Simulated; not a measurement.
# C2H3FSiZn: results and run times by method

C2H3FSiZn has 8 atoms, and is taken here as neutral and with spin multiplicity 1. A run at the CCSD(T)/def2-SVP level (106 basis functions) took 51 s, on 2 threads of an AMD EPYC (Zen 3).

Neighbour distances include: Zn–Si 2.66 Å, Si–F 1.65 Å, Si–C 1.90 Å, C–C 1.34 Å. Single points, run with an electronic-structure code. Each one ran with 2 threads of an AMD EPYC (Zen 3).

| Method | Basis | Energy (hartree) | Correlation energy (hartree) | Wall time | Notes |
| --- | --- | --- | --- | --- | --- |
| MP2 | def2-TZVPP (241 functions) | −2245.23635 | −1.50580 | 49 s | 13 frozen orbitals |
| CCSD(T) | def2-SVP (106 functions) | −2244.10302 | −0.93848 | 51 s | 13 frozen orbitals |

No cost ratio is given, since the runs differ in settings.

Another geometry was used too. Neighbour distances include: Zn–Si 2.37 Å, Si–F 1.67 Å, Si–C 1.91 Å, C–C 1.32 Å. Single point, run with an electronic-structure code. Settings: def2-SVP (106 functions); no search from other starts. r²SCAN-D4 took 6.3 s on 2 threads of an AMD EPYC (Zen 3). Result: energy −2246.10339 hartree.

The CCSD(T)/def2-SVP run was launched with `dft run input.yaml --threads 2 --pin off --max-ram 4350MiB --events-out events.jsonl --progress --plain --runs-dir runs`.

Times are wall-clock times, each measured once on a shared host, where other jobs can slow it. The program was a development build of December 2026, and later builds may differ in speed. Unless noted, its times include a search for a lower state from other starts. Results belong to these settings; their convergence is not shown here.
